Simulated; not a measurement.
# How long does PBE0 take for SiN3H?

SiN3H (SMILES [N-]=[N+]=[Si]=N) has 5 atoms, and is taken here as neutral and with spin multiplicity 1. A run at the PBE0/def2-TZVPD level (163 basis functions) finished in 4.2 s, on 1 thread of an Arm Neoverse V1.

Neighbour distances: Si–N 1.61 to 1.79 Å, N–N 1.14 Å, N–H 1.01 Å. Single points, run with an electronic-structure code. Each one ran with 1 thread of an Arm Neoverse V1.
- r²SCAN-D4 (def2-SVP, 65 functions; no search from other starts): 1.6 s; energy −453.93641 hartree
- HF (STO-3G, 25 functions): 0.12 s; energy −447.25737 hartree

No cost ratio is given, since the runs differ in settings.

Another geometry was used too. Neighbour distances: Si–N 1.67 to 1.78 Å, N–N 1.15 Å, N–H 1.02 Å. Single point, computed with an electronic-structure code. Settings: def2-TZVPD (163 functions). PBE0 took 4.2 s on 1 thread of an Arm Neoverse V1. Result: energy −454.03376 hartree.

The PBE0/def2-TZVPD run was launched with `dft run input.yaml --threads 1 --pin off --max-ram 2610MiB --events-out events.jsonl --progress --plain --runs-dir runs`.

Each time is the wall time of a single run on a host shared with other jobs, which makes it rough. The program was a development build of December 2026, and later builds may differ in speed. Unless noted, its times include a search for a lower state from other starts. Results belong to these settings; their convergence is not shown here.
